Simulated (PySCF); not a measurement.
# Timings for Pb2H4O6: PBE, TPSS and more

Pb2H4O6 has 12 atoms, and is taken here as neutral and with spin multiplicity 1. A run at the TPSS level (156 basis functions) needed 38 s in PySCF, on 4 threads of an Intel Xeon at 2.5 GHz (Skylake/Cascade Lake), building on an earlier run. Every run below took under a minute.

Neighbour distances: Pb–Pb 3.15 Å, Pb–O 2.09 to 2.14 Å, O–H 0.97 Å. Single points with forces, run with PySCF 2.14.0. Settings: Pb def2-SVP with ECP60, O def2-SVP, H def2-SVP (156 functions); density fitting; started from an earlier run. Each one ran with 4 threads of an Intel Xeon at 2.5 GHz (Skylake/Cascade Lake).
- BLYP: 28 s; energy −838.94935 hartree, HOMO–LUMO gap 2.01 eV, dipole 2.64 D
- PBE: 30 s; energy −838.66652 hartree, HOMO–LUMO gap 2.05 eV, dipole 2.67 D
- TPSS: 38 s; energy −839.00364 hartree, HOMO–LUMO gap 2.26 eV, dipole 2.68 D

No ratio to PBE is drawn for TPSS, because of a start from an earlier run.

The TPSS run was launched with `OMP_NUM_THREADS=4 python run.py`.

Times are wall-clock times, each measured once on a host shared with other jobs, which makes it rough. Results belong to these settings; their convergence is not shown here.
